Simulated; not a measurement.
# C2HBSn at 3 levels of theory: results, times and hardware

C2HBSn (SMILES [BH]1[C]2=[C]=[Sn]12) has 5 atoms, and is taken here as neutral and with spin multiplicity 1. A run at the CCSD(T)/def2-TZVPP level (157 basis functions) took 71 s, on 1 thread of an Arm Neoverse V2. Every run below took under five minutes.

Neighbour distances include: Sn–C 2.30 to 2.42 Å, B–Sn 2.37 Å, C–C 1.30 Å, B–C 1.46 Å. Single points, run with an electronic-structure code. Settings: core potential. Each one ran with 1 thread of an Arm Neoverse V2.

| Method | Basis | Energy (hartree) | Correlation energy (hartree) | HOMO–LUMO gap (eV) | Dipole (D) | Wall time | Notes |
| --- | --- | --- | --- | --- | --- | --- | --- |
| PBE0 | def2-TZVPD (176 functions) | −315.74683 | – | 3.32 | 3.79 | 6.9 s | also forces |
| CCSD(T) | def2-TZVPP (157 functions) | −314.99184 | −0.72235 | – | – | 71 s | 7 frozen orbitals |

No ratio is drawn from the two times, since the runs differ in settings.

Another geometry was used too. Neighbour distances include: Sn–C 2.32 to 2.34 Å, B–Sn 2.41 Å, C–C 1.30 Å, B–C 1.45 Å. Single point, run with an electronic-structure code. Settings: def2-SVP (73 functions); no search from other starts; core potential. r²SCAN-D4 took 1.8 s on 1 thread of an Arm Neoverse V2. Result: energy −315.76518 hartree.

The CCSD(T)/def2-TZVPP run was launched with `dft run input.yaml --threads 1 --pin off --max-ram 2610MiB --events-out events.jsonl --progress --plain --runs-dir runs`.

Each time is the wall time of a single run on a shared host, where other jobs can slow it. The times of the program are those of a development build of December 2026. Unless noted, its times include a search for a lower state from other starts. The results hold for the settings shown, and need not be converged.
